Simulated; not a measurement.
# What PBE and PBE0 cost for AgCuO2

The system is a crystal of composition AgCuO2. A run at the PBE0 level (4 atoms, 7×7×4 k mesh) needed 57 s, on 4 threads of an Intel Xeon Platinum 8488C (Sapphire Rapids).

Starting cell: 4 atoms, space group C2/m, edges of 3.347, 3.347 and 5.873 Å, angles of 106.3°, 106.3° and 49.6°, 11.92 Å³ per atom. Relaxations of cell and atoms, run with an electronic-structure code. Settings: no spin polarisation.

| Method | Basis | k mesh | Relaxed volume (Å³/atom) | Gap (eV) | Wall time | Hardware | Notes |
| --- | --- | --- | --- | --- | --- | --- | --- |
| PBE | PAW, 420 eV | 14×14×7 | 13.34 | none | 4.7 min | 1 thread, Intel Xeon 6975P-C (Granite Rapids) |  |
| r²SCAN | PAW, 500 eV | 16×16×8 | 12.01 | none | 11 min | 1 thread, Arm Neoverse V1 | also fields on a grid |

No cost ratio is given, since the runs differ in hardware and settings.

Another cell: 4 atoms, space group C2/m, edges of 3.578, 3.578 and 6.027 Å, angles of 111.2°, 111.2° and 46.6°, 12.88 Å³ per atom. Single points with forces, run with an electronic-structure code. Settings: no spin polarisation.

| Method | Basis | k mesh | Gap (eV) | Pressure (GPa) | Largest force (eV/Å) | Wall time | Hardware | Notes |
| --- | --- | --- | --- | --- | --- | --- | --- | --- |
| PBE | PAW, 420 eV | 10×10×5 | none | −0.4 | 0.097 | 5.2 s | 2 threads, Arm Neoverse V1 | also stress |
| PBE0 | PAW, 600 eV | 7×7×4 | 1.39 | – | 1.030 | 57 s | 4 threads, Intel Xeon Platinum 8488C (Sapphire Rapids) |  |

No ratio is drawn from the two times, since the runs differ in hardware and settings.

The PBE0 run was launched with `dft run input.yaml --threads 4 --pin off --max-ram 12288MiB --backend cpu --events-out ev --progress --plain --runs-dir out`.

Times are wall-clock times, each measured once on a shared host, where other jobs can slow it. The program was a development build of December 2026, and later builds may differ in speed. Gaps are read on the k mesh, which can miss the band edges. Results belong to these settings; their convergence is not shown here.
